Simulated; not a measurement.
The cost of calculations on In3Ga5N8

The system is a periodic cell of composition In3Ga5N8. A run at the r²SCAN level (96 atoms, 1×1×1 shifted k mesh) needed 12 s, on one NVIDIA H100 GPU and 4 threads of an AMD EPYC 7R13 (Zen 3). Every run below took under a minute.

Cell: 96 atoms, space group P1, edges of 9.944, 11.477 and 10.761 Å, angles of 90°, 12.79 Å³ per atom. Single point with forces, populations and analysis of states, computed with an electronic-structure code. Settings: plane waves to 500 eV with PAW; a 1×1×1 shifted k mesh; no spin polarisation; symmetry off. r²SCAN took 12 s on one NVIDIA H100 GPU and 4 threads of an AMD EPYC 7R13 (Zen 3). Result: gap 2.35 eV, largest force 0.063 eV/Å.

Starting cell: 96 atoms, space group P1, edges of 9.952, 11.492 and 10.773 Å, angles of 90°, 12.83 Å³ per atom. Relaxation of the atoms and part of the cell, run with an electronic-structure code. Further output: populations and fields on a grid. Settings: plane waves to 420 eV with PAW; a 1×1×1 shifted k mesh; no spin polarisation; symmetry off. PBEsol took 16 s on one NVIDIA H100 GPU and 4 threads of an AMD EPYC 7R13 (Zen 3). Result: relaxed volume 12.79 Å³/atom, gap 1.99 eV.

The r²SCAN run was launched with:
    dft run in.yaml --threads 4 --pin off --max-ram 42750MiB --runs-dir r --events-out ev --progress --plain --backend cuda --devices 0, --max-vram 37GiB

Each time is the wall time of a single run on a shared host, where other jobs can slow it. Other jobs may have used the GPU too. The times of the program are those of a development build of December 2026. Gaps are read on the k mesh, which can miss the band edges. Results belong to these settings; their convergence is not shown here.
